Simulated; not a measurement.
# What PBE and r²SCAN cost for Mg2GeN3

The system is a crystal of composition Mg2GeN3. A run at the r²SCAN level (6 atoms, 12×12×12 k mesh) needed 33 s, on 1 thread of an Intel Xeon Platinum 8375C (Ice Lake).

Cell: 6 atoms, space group R-3m, edges of 8.127 Å, angles of 21.4°, 10.47 Å³ per atom. Single points with forces and stress, run with an electronic-structure code. Settings: a 12×12×12 k mesh; no spin polarisation. Each one ran with 1 thread of an Intel Xeon Platinum 8375C (Ice Lake).
- PBE (plane waves to 420 eV with PAW; also bands on a path, DOS, Bader charges and populations): 87 s; no gap, pressure 0.0 GPa, largest force 0.000 eV/Å
- r²SCAN (plane waves to 500 eV with PAW): 33 s; no gap, pressure −5.3 GPa, largest force 0.262 eV/Å

No ratio is drawn from the two times, since the runs differ in settings.

The r²SCAN run was launched with `dft run input.yaml --threads 1 --pin off --max-ram 2560MiB --backend cpu --events-out ev --progress --plain --runs-dir out`.

Times are wall-clock times, each measured once on a shared host, where other jobs can slow it. The program was a development build of December 2026, and later builds may differ in speed. The results hold for the settings shown, and need not be converged.
